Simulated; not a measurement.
# YbSi2 at 4 levels of theory: results, times and hardware

The system is a crystal of composition YbSi2. A run at the HSE06 level (3 atoms, 6×6×6 k mesh) took 26 s, on 4 threads of an Arm Neoverse V1. Every run below took under a minute.

Starting cell: 3 atoms, space group P6/mmm, edges of 3.780, 3.780 and 4.093 Å, angles of 90°, 90° and 120°, 16.88 Å³ per atom. Relaxations of cell and atoms, computed with an electronic-structure code. Settings: no spin polarisation.
- PBE (plane waves to 420 eV with PAW; 10×10×8 mesh): 20 s on 2 threads of an Arm Neoverse V2; relaxed volume 18.59 Å³/atom, no gap
- PBEsol (plane waves to 420 eV with PAW; 6×6×6 mesh): 1.5 s on 8 threads of an Intel Xeon Platinum 8581C (Emerald Rapids); relaxed volume 17.75 Å³/atom, no gap
- r²SCAN (plane waves to 500 eV with PAW; 6×6×6 mesh): 3.1 s on 8 threads of an Intel Xeon 6975P-C (Granite Rapids); relaxed volume 18.32 Å³/atom, no gap

No ratio to PBE is drawn for r²SCAN, since the runs differ in hardware and settings.

Another cell: 3 atoms, space group P6/mmm, edges of 3.946, 3.946 and 3.719 Å, angles of 90°, 90° and 120°, 16.72 Å³ per atom. Single points with forces, stress and populations, run with an electronic-structure code. Settings: plane waves to 420 eV with PAW; a 6×6×6 k mesh; no spin polarisation. Hardware for each run: 4 threads of an Arm Neoverse V1.
- PBE (also fields on a grid): 1.1 s; no gap, pressure 9.3 GPa
- HSE06 (also DOS): 26 s; no gap, pressure 10.9 GPa

No cost ratio is given, since the runs differ in settings.

The HSE06 run was launched with `dft run input.yaml --threads 4 --pin off --max-ram 6144MiB --backend cpu --events-out ev --progress --plain --runs-dir out`.

Each time is the wall time of a single run on a host shared with other jobs, which makes it rough. The program was a development build of December 2026, and later builds may differ in speed. Results belong to these settings; their convergence is not shown here.
